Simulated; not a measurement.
# The cost of calculations on C4H4BFO

C4H4BFO (SMILES Bc1ccoc1F) has 11 atoms, and is taken here as neutral and with spin multiplicity 1. A run at the CCSD(T)/def2-SVP level (118 basis functions) needed 43 s, on 2 threads of an Intel Xeon at 2.5 GHz (Skylake/Cascade Lake). Every run below took under a minute.

Neighbour distances include: C–F 1.31 Å, C–O 1.33 to 1.39 Å, C–C 1.36 to 1.46 Å, B–C 1.52 Å. Single points, run with an electronic-structure code. Each one ran with 2 threads of an Intel Xeon at 2.5 GHz (Skylake/Cascade Lake).

| Method | Basis | Energy (hartree) | Correlation energy (hartree) | Wall time | Notes |
| --- | --- | --- | --- | --- | --- |
| MP2 | def2-TZVPP (273 functions) | −354.07401 | −1.19709 | 23 s | 7 frozen orbitals |
| CCSD(T) | def2-SVP (118 functions) | −353.49639 | −1.03131 | 43 s | 7 frozen orbitals |

No ratio is drawn from the two times, since the runs differ in settings.

Another geometry was used too. Neighbour distances include: C–F 1.32 Å, C–O 1.33 to 1.36 Å, C–C 1.35 to 1.44 Å, B–C 1.53 Å. Single point, run with an electronic-structure code. Settings: def2-SVP (118 functions); no search from other starts. r²SCAN-D4 took 6.1 s on 2 threads of an Intel Xeon at 2.5 GHz (Skylake/Cascade Lake). Result: energy −354.24789 hartree, HOMO–LUMO gap 3.83 eV.

The CCSD(T)/def2-SVP run was launched with `dft run input.yaml --threads 2 --pin off --max-ram 5220MiB --events-out events.jsonl --progress --plain --runs-dir runs`.

Times are wall-clock times, each measured once on a host shared with other jobs, which makes it rough. The program was a development build of December 2026, and later builds may differ in speed. Unless noted, its times include a search for a lower state from other starts. Results belong to these settings; their convergence is not shown here.
